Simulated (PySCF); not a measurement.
# How long does PBE0 take for C8H12?

C8H12 (SMILES C=C(C)C(=C)C=CC) has 20 atoms, and is taken here as neutral and with spin multiplicity 1. An NMR calculation at the PBE0/pcSseg-1 level (196 basis functions) needed 43 s in PySCF, on 1 thread of an Arm Neoverse V1. Every run below took under a minute.

Neighbour distances: C–C 1.33 to 1.50 Å, C–H 1.08 to 1.09 Å. NMR calculations, run with PySCF 2.14.0 (with in-house routines). Settings: density fitting. Hardware for each run: 1 thread of an Arm Neoverse V1.

| Method | Basis | Mean C shielding (ppm) | Mean H shielding (ppm) | HOMO–LUMO gap (eV) | Wall time | Notes |
| --- | --- | --- | --- | --- | --- | --- |
| revPBE | pcseg-1 (172 functions) | 86.4 | 28.02 | 3.72 | 24 s | continuum solvent, dichloromethane |
| BHandHLYP | pcSseg-1 (196 functions) | 76.5 | 28.17 | 7.49 | 22 s |  |
| PBE0 | pcSseg-1 (196 functions) | 77.6 | 27.93 | 5.59 | 43 s | also field gradients and fields on a grid |

No ratio to revPBE/pcseg-1 is drawn for BHandHLYP/pcSseg-1 or PBE0/pcSseg-1, since the runs differ in settings.

Times are wall-clock times, each measured once on a host shared with other jobs, which makes it rough. The results hold for the settings shown, and need not be converged.
